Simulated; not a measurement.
# Timings for Zr3: PBE, RPA@PBE and more

Zr3 has 3 atoms, and is taken here as neutral and with spin multiplicity 5, which need not be its ground state. A run at the RPA@PBE/def2-TZVP level (120 basis functions) finished in 15 s, on 2 threads of an Intel Xeon Platinum 8259CL (Cascade Lake), building on an earlier run. Every run below took under five minutes.

Neighbour distances: Zr–Zr 2.60 to 2.67 Å. Single points, computed with an electronic-structure code. Settings: def2-TZVP (120 functions); unrestricted; core potential; started from an earlier run. Each run used 2 threads of an Intel Xeon Platinum 8259CL (Cascade Lake).

| Method | Energy (hartree) | Correlation energy (hartree) | Wall time | Notes |
| --- | --- | --- | --- | --- |
| PBE-D4 | −140.98727 | – | 17 s | no search from other starts |
| B97M-V | −140.93107 | – | 68 s | no search from other starts |
| r²SCAN-D4 | −140.97885 | – | 34 s | no search from other starts |
| HF | −139.31477 | – | 23 s | no search from other starts |
| BHLYP-D4 | −140.58945 | – | 98 s | no search from other starts |
| PBE0-D4 | −140.87124 | – | 2.1 min |  |
| ωB97X-V | −140.72116 | – | 1.9 min | no search from other starts |
| PBE-QIDH | −140.63017 | – | 44 s | no frozen orbitals; no search from other starts |
| RPA@PBE | −140.57272 | −1.38781 | 15 s | no frozen orbitals; no search from other starts |

No ratio to PBE-D4 is drawn for the higher levels, because of different settings or a start from an earlier run. ⟨S²⟩ of the unrestricted determinant reaches 8.34, against 6.00 for a pure spin state.

The RPA@PBE run was launched with `dft run in.yaml --threads 2 --pin off --events-out ev --progress --plain --max-ram 4352MiB`.

Each time is the wall time of a single run on a host shared with other jobs, which makes it rough. The times of the program are those of a development build of December 2026. Unless noted, its times include a search for a lower state from other starts. Results belong to these settings; their convergence is not shown here.
